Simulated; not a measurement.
# SnGe5H12 at 6 levels of theory: results, times and hardware

SnGe5H12 has 18 atoms, and is taken here as neutral and with spin multiplicity 1. A run at the MP2/def2-SVP level (246 basis functions) finished in 18 s, on 4 threads of an Arm Neoverse V1, building on an earlier run. Every run below took under a minute.

Neighbour distances: Sn–Ge 2.61 Å, Ge–Ge 2.43 Å, Sn–H 1.72 Å, Ge–H 1.54 Å. Single points, computed with an electronic-structure code. Settings: no search from other starts. Hardware for each run: 4 threads of an Arm Neoverse V1.

| Method | Basis | Energy (hartree) | Correlation energy (hartree) | HOMO–LUMO gap (eV) | Dipole (D) | Wall time | Notes |
| --- | --- | --- | --- | --- | --- | --- | --- |
| PBE-D4 | def2-SVP (246 functions) | −10603.69044 | – | 5.13 | – | 7.0 s | core potential; started from an earlier run |
| r²SCAN-D4 | def2-TZVP (362 functions) | −10606.63922 | – | 5.50 | 0.05 | 30 s | core potential; started from an earlier run; also forces |
| HF | STO-3G (129 functions) | −16229.30988 | – | 16.40 | – | 3.0 s |  |
| B3LYP-D4 | def2-TZVP (362 functions) | −10606.94480 | – | 6.29 | – | 35 s | core potential; started from an earlier run |
| PBE0-D4 | def2-SVP (246 functions) | −10603.99476 | – | 6.90 | – | 15 s | core potential; started from an earlier run |
| MP2 | def2-SVP (246 functions) | −10597.17662 | −1.28162 | – | – | 18 s | 49 frozen orbitals; core potential; started from an earlier run |

No ratio to PBE-D4/def2-SVP is drawn for the higher levels, because of different settings or a start from an earlier run.

The MP2/def2-SVP run was launched with `dft run in.yaml --threads 4 --pin off --events-out ev --progress --plain --max-ram 6963MiB`.

Each time is the wall time of a single run on a shared host, where other jobs can slow it. The program was a development build of December 2026, and later builds may differ in speed. The results hold for the settings shown, and need not be converged.
